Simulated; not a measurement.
# C5H5F3GaN: results and run times by method

C5H5F3GaN has 15 atoms, and is taken here as neutral and with spin multiplicity 3, which need not be its ground state. A run at the PBE0-D4/def2-TZVP level (357 basis functions) finished in 45 s, on 4 threads of an Arm Neoverse V2.

Neighbour distances include: Ga–F 1.76 Å, Ga–N 2.02 Å, C–N 1.34 Å, C–C 1.39 to 1.40 Å. Single points, computed with an electronic-structure code. Settings: def2-TZVP (357 functions); unrestricted; no search from other starts. Hardware for each run: 4 threads of an Arm Neoverse V2.

| Method | Energy (hartree) | Wall time | Notes |
| --- | --- | --- | --- |
| PBE-D4 | −2472.04509 | 16 s | started from an earlier run |
| r²SCAN-D4 | −2472.65900 | 32 s | started from an earlier run |
| PBE0-D4 | −2472.09908 | 45 s |  |

No ratio to PBE-D4 is drawn for r²SCAN-D4 or PBE0-D4, because of different settings or a start from an earlier run.

The PBE0-D4 run was launched with `dft run in.yaml --threads 4 --pin off --events-out ev --progress --plain --max-ram 8704MiB`.

Times are wall-clock times, each measured once on a shared host, where other jobs can slow it. The times of the program are those of a development build of December 2026. Results belong to these settings; their convergence is not shown here.
